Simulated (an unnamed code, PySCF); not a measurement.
# What PBE and CCSD(T) cost for H3O2

H3O2 has 5 atoms, and is taken here as neutral and with spin multiplicity 2.

Neighbour distances: O–H 0.89 to 0.97 Å. No bond of normal length joins H2O and HO, which come within 1.61 Å. The geometry need not be a minimum. Single points, computed with the unnamed code. Settings: cc-pVDZ (43 functions). Each run used 1 thread of an Intel Xeon 6975P-C (Granite Rapids).

| Method | Energy (hartree) | Correlation energy (hartree) | Wall time | Notes |
| --- | --- | --- | --- | --- |
| LDA | −151.02435 | – | 0.75 s | unrestricted |
| PBE | −151.98285 | – | 1.6 s | unrestricted |
| B97M-V | −152.10417 | – | 4.4 s | unrestricted |
| r²SCAN | −152.07516 | – | 3.8 s | unrestricted |
| HF | −151.41177 | – | 0.33 s | unrestricted |
| B3LYP | −152.14908 | – | 0.99 s | unrestricted |
| PBE0 | −151.98815 | – | 0.93 s | unrestricted |
| ωB97M-V | −152.09015 | – | 4.0 s | unrestricted |
| B2PLYP | −152.01721 | – | 1.3 s | 2 frozen orbitals; unrestricted |
| MP2 | −151.76872 | −0.36094 | 0.81 s | no frozen orbitals; restricted open-shell |
| RPA@PBE | −151.95949 | −0.60821 | 2.8 s | 2 frozen orbitals; unrestricted |
| SC-NEVPT2(3,3) | −151.76687 | – | 0.93 s | frozen core; restricted open-shell |
| CCSD | −151.78782 | −0.37605 | 2.0 s | 2 frozen orbitals; unrestricted |
| CCSD(T) | −151.79302 | −0.38125 | 2.5 s | 2 frozen orbitals; unrestricted |
| CCSDT(Q) | −151.79411 | −0.38234 | 33 s | 2 frozen orbitals; unrestricted |

No ratio to PBE is drawn for the higher levels, because of different settings or searches for a lower state. CCSDT(Q) lies 1.09 millihartree below CCSD(T).

Neighbour distances at the start: O–H 0.96 to 0.97 Å. No bond of normal length joins H2O and HO, which come within 2.38 Å. Geometry optimisations, computed with the unnamed code. Settings: def2-TZVPP (104 functions); unrestricted. Hardware for each run: 2 threads of an Intel Xeon at 2.5 GHz (Skylake/Cascade Lake).

| Method | Energy (hartree) | Correlation energy (hartree) | Dipole (D) | Wall time | Notes |
| --- | --- | --- | --- | --- | --- |
| PBE-D4 | −152.07942 | – | 0.30 | 24 s |  |
| r²SCAN-D4 | −152.16509 | – | 0.13 | 31 s |  |
| B3LYP-D4 | −152.24580 | – | 0.17 | 32 s |  |
| B2PLYP | −152.14218 | – | – | 3.4 min | 2 frozen orbitals |
| MP2 | −151.95564 | −0.46176 | – | 88 s | 2 frozen orbitals |

No ratio to PBE-D4 is drawn for the higher levels, because of different settings or possibly different numbers of steps.

Another geometry was used too. Neighbour distances: O–H 0.97 Å. No bond of normal length joins HO and H2O, which come within 2.18 Å. Single points, computed with PySCF 2.14.0 (with in-house routines). Settings: unrestricted.

| Method | Basis | Energy (hartree) | Correlation energy (hartree) | Dipole (D) | Hardware | Notes |
| --- | --- | --- | --- | --- | --- | --- |
| PBE-D3(BJ) | ma-def2-TZVP (88 functions) | −152.07747 | – | 0.57 | 1 thread, AMD EPYC 7B13 (Zen 3) | density fitting |
| TPSS-D3(BJ) | ma-def2-TZVP (88 functions) | −152.25165 | – | 0.38 | 1 thread, AMD EPYC 7B13 (Zen 3) | density fitting |
| HF | jun-cc-pV(T+d)Z (120 functions) | −151.47679 | – | 0.88 | 1 thread, Arm Neoverse V1 | density fitting |
| PBE0-D3(BJ) | jun-cc-pV(T+d)Z (120 functions) | −152.07185 | – | 0.16 | 1 thread, AMD EPYC 7B13 (Zen 3) | density fitting |
| MP2 | jun-cc-pV(T+d)Z (120 functions) | −151.95020 | −0.47335 | – | 1 thread, Arm Neoverse V1 | 2 frozen orbitals |
| CCSD(T) | jun-cc-pV(T+d)Z (120 functions) | −151.98442 | −0.50757 | – | 1 thread, Arm Neoverse V1 | 2 frozen orbitals |

MP2/jun-cc-pV(T+d)Z gives 93 % of the correlation energy of CCSD(T)/jun-cc-pV(T+d)Z.

The MP2/def2-TZVPP run was launched with `dft run input.yaml --threads 2 --pin off --max-ram 5120MiB --backend cpu --events-out ev --progress --plain --runs-dir out`.

Times are wall-clock times, each measured once on a shared host, where other jobs can slow it. The unnamed code was a development build of December 2026, and later builds may differ in speed. Unless noted, its times include a search for a lower state from other starts. The results hold for the settings shown, and need not be converged.
